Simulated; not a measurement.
# Timings for C7H18AuOP: PBE-QIDH and CCSD

C7H18AuOP (SMILES CC[P+](CC)(CC)[Au-][O]C) has 28 atoms, and is taken here as neutral and with spin multiplicity 3, which need not be its ground state. A run at the CCSD/def2-SVP level (252 basis functions) took 1.9 min, on one NVIDIA H100 GPU and 11 threads of an AMD EPYC 7R13 (Zen 3).

Neighbour distances include: Au–P 2.22 Å, Au–O 1.98 Å, C–P 1.83 Å, C–O 1.39 Å. Single points, run with an electronic-structure code. Settings: unrestricted; scalar-relativistic; core potential. Each one ran with one NVIDIA H100 GPU and 11 threads of an AMD EPYC 7R13 (Zen 3).
- PBE-QIDH (def2-SVPD, 366 functions; 13 frozen orbitals; also forces): 13 s; energy −829.32084 hartree
- CCSD (def2-SVP, 252 functions; 17 frozen orbitals): 1.9 min; energy −828.01918 hartree, correlation energy −1.69885 hartree

No cost ratio is given, since the runs differ in settings.

The CCSD/def2-SVP run was launched with `dft run in.yaml --threads 11 --pin off --events-out ev --progress --plain --max-ram 110592MiB --backend cuda --devices 0, --max-vram 75GiB`.

Each time is the wall time of a single run on a host shared with other jobs, which makes it rough. The program was a development build of December 2026, and later builds may differ in speed. Unless noted, its times include a search for a lower state from other starts. Results belong to these settings; their convergence is not shown here.
